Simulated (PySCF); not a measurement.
# The cost of calculations on NaBH3O3

NaBH3O3 has 8 atoms, and is taken here with a charge of +1 and with spin multiplicity 1. An NMR calculation at the PBE0/pcSseg-2 level (214 basis functions) took 25 s in PySCF, on 1 thread of an Arm Neoverse V1. Every run below took under a minute.

Neighbour distances: Na–O 2.27 to 2.32 Å, Na–B 2.79 Å, B–O 1.34 to 1.38 Å, O–H 0.96 Å. NMR calculation with field gradients, computed with PySCF 2.14.0 (with in-house routines). Settings: pcSseg-2 (214 functions); density fitting. PBE0 took 25 s on 1 thread of an Arm Neoverse V1. Result: mean H shielding 27.32 ppm, HOMO–LUMO gap 9.05 eV.

Another geometry was used too. Neighbour distances: Na–O 2.26 to 2.31 Å, Na–B 2.78 Å, B–O 1.34 to 1.38 Å, O–H 0.96 to 0.97 Å. Single point, computed with PySCF 2.14.0 (with in-house routines). Settings: def2-TZVP (174 functions); density fitting. ωB97X-D3(BJ) took 4.1 s on 1 thread of an Arm Neoverse V2. Result: energy −414.80632 hartree, HOMO–LUMO gap 13.01 eV.

Each time is the wall time of a single run on a shared host, where other jobs can slow it. The results hold for the settings shown, and need not be converged.
